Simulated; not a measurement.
# Timings for NSO2F: HF and r²SCAN

NSO2F (SMILES O=S1(F)=NO1) has 5 atoms, and is taken here as neutral and with spin multiplicity 1. A run at the r²SCAN-D4/def2-SVP level (74 basis functions) took 1.1 s, on 2 threads of an Arm Neoverse V1.

Neighbour distances: S–F 1.62 Å, S–O 1.41 to 1.53 Å, N–S 1.51 Å, N–O 1.59 Å. Single points, run with an electronic-structure code. Each one ran with 2 threads of an Arm Neoverse V1.
- r²SCAN-D4 (def2-SVP, 74 functions; no search from other starts): 1.1 s; energy −702.45945 hartree
- HF (STO-3G, 29 functions): 0.12 s; energy −692.08916 hartree

No cost ratio is given, since the runs differ in settings.

The r²SCAN-D4/def2-SVP run was launched with `dft run input.yaml --threads 2 --pin off --max-ram 4350MiB --events-out events.jsonl --progress --plain --runs-dir runs`.

Times are wall-clock times, each measured once on a shared host, where other jobs can slow it. The times of the program are those of a development build of December 2026. Unless noted, its times include a search for a lower state from other starts. Results belong to these settings; their convergence is not shown here.
